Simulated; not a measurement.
# C2H7NbO2 at 2 levels of theory: results, times and hardware

C2H7NbO2 has 12 atoms, and is taken here as neutral and with spin multiplicity 3, which need not be its ground state. A run at the r²SCAN-D4/def2-SVP level (122 basis functions) finished in 6.6 s, on 2 threads of an Arm Neoverse V1. Every run below took under ten seconds.

Neighbour distances include: Nb–O 1.72 to 2.69 Å, Nb–C 2.00 to 2.31 Å, Nb–H 1.70 Å, O–H 0.96 to 0.97 Å. Single points, run with an electronic-structure code. Settings: unrestricted. Each one ran with 2 threads of an Arm Neoverse V1.

| Method | Basis | Energy (hartree) | Wall time | Notes |
| --- | --- | --- | --- | --- |
| r²SCAN-D4 | def2-SVP (122 functions) | −287.49391 | 6.6 s | no search from other starts; core potential |
| HF | STO-3G (54 functions) | −3942.51994 | 3.0 s |  |

No cost ratio is given, since the runs differ in settings. ⟨S²⟩ of the unrestricted determinant reaches 2.28, against 2.00 for a pure spin state.

The r²SCAN-D4/def2-SVP run was launched with `dft run input.yaml --threads 2 --pin off --max-ram 5220MiB --events-out events.jsonl --progress --plain --runs-dir runs`.

Each time is the wall time of a single run on a host shared with other jobs, which makes it rough. The times of the program are those of a development build of December 2026. Unless noted, its times include a search for a lower state from other starts. Results belong to these settings; their convergence is not shown here.
